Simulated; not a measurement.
# GeN2H2 at 2 levels of theory: results, times and hardware

GeN2H2 (SMILES [N-]=[N+]=[GeH2]) has 5 atoms, and is taken here as neutral and with spin multiplicity 3, which need not be its ground state. A run at the PBE0/def2-TZVPD level (146 basis functions) took 4.8 s, on 2 threads of an Intel Xeon Platinum 8259CL (Cascade Lake).

Neighbour distances: Ge–N 2.19 Å, N–N 1.09 Å, Ge–H 1.59 Å. Single point, computed with an electronic-structure code. Settings: def2-TZVPD (146 functions); unrestricted. PBE0 took 4.8 s on 2 threads of an Intel Xeon Platinum 8259CL (Cascade Lake). Result: energy −2187.22839 hartree.

Another geometry was used too. Neighbour distances: Ge–N 1.84 Å, N–N 1.11 Å, Ge–H 1.59 Å. Single point, computed with an electronic-structure code. Settings: def2-SVP (70 functions); unrestricted; no search from other starts. r²SCAN-D4 took 2.5 s on 2 threads of an Intel Xeon Platinum 8259CL (Cascade Lake). Result: energy −2187.12874 hartree.

The PBE0/def2-TZVPD run was launched with `dft run input.yaml --threads 2 --pin off --max-ram 4350MiB --events-out events.jsonl --progress --plain --runs-dir runs`.

Times are wall-clock times, each measured once on a host shared with other jobs, which makes it rough. The program was a development build of December 2026, and later builds may differ in speed. Unless noted, its times include a search for a lower state from other starts. The results hold for the settings shown, and need not be converged.
